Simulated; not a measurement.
# Timings for CH3MgP: HF and r²SCAN

CH3MgP has 6 atoms, and is taken here as neutral and with spin multiplicity 1. A run at the r²SCAN-D4/def2-SVP level (65 basis functions) took 1.2 s, on 2 threads of an Arm Neoverse V1. Every run below took under ten seconds.

Neighbour distances: C–P 1.73 Å, Mg–C 2.27 Å, P–H 1.40 Å, C–H 1.09 Å. Single points, run with an electronic-structure code. Each run used 2 threads of an Arm Neoverse V1.

| Method | Basis | Energy (hartree) | Wall time | Notes |
| --- | --- | --- | --- | --- |
| r²SCAN-D4 | def2-SVP (65 functions) | −580.98671 | 1.2 s | no search from other starts |
| HF | STO-3G (26 functions) | −573.00200 | 0.08 s |  |

No cost ratio is given, since the runs differ in settings.

The r²SCAN-D4/def2-SVP run was launched with `dft run input.yaml --threads 2 --pin off --max-ram 4350MiB --events-out events.jsonl --progress --plain --runs-dir runs`.

Each time is the wall time of a single run on a shared host, where other jobs can slow it. The times of the program are those of a development build of December 2026. Unless noted, its times include a search for a lower state from other starts. The results hold for the settings shown, and need not be converged.
